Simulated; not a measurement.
What r²SCAN and HSE06 cost for Si48C46P

The system is a supercell of composition Si48C46P with a charge of −2 per cell. A run at the HSE06 level (95 atoms, 1×1×1 shifted k mesh) finished in 62 s, on one NVIDIA H100 GPU and 4 threads of an AMD EPYC 7R13 (Zen 3).

Cell: 95 atoms, edges of 9.234, 10.663 and 10.076 Å, angles of 90°, 10.44 Å³ per atom. Single points with forces, populations and analysis of states, run with an electronic-structure code. Settings: a 1×1×1 shifted k mesh; spin-polarised; symmetry off. Each run used one NVIDIA H100 GPU and 4 threads of an AMD EPYC 7R13 (Zen 3).

Method  Basis        Gap (eV)  Largest force (eV/Å)  Net moment (μB)  Wall time
r²SCAN  PAW, 500 eV  0.36      0.363                 1.00             12 s
HSE06   PAW, 420 eV  –         0.259                 –                62 s

No ratio is drawn from the two times, since the runs differ in settings. At one k point in this cell, the results of HSE06 may be off.

The HSE06 run was launched with:
    dft run in.yaml --threads 4 --pin off --max-ram 42750MiB --runs-dir r --events-out ev --progress --plain --backend cuda --devices 0, --max-vram 37GiB

Each time is the wall time of a single run on a host shared with other jobs, which makes it rough. Other jobs may have used the GPU too. The times of the program are those of a development build of December 2026. With spin, its times can include a search for a lower state. Gaps lie between the cell's highest filled and lowest empty level on the k mesh. The results hold for the settings shown, and need not be converged.
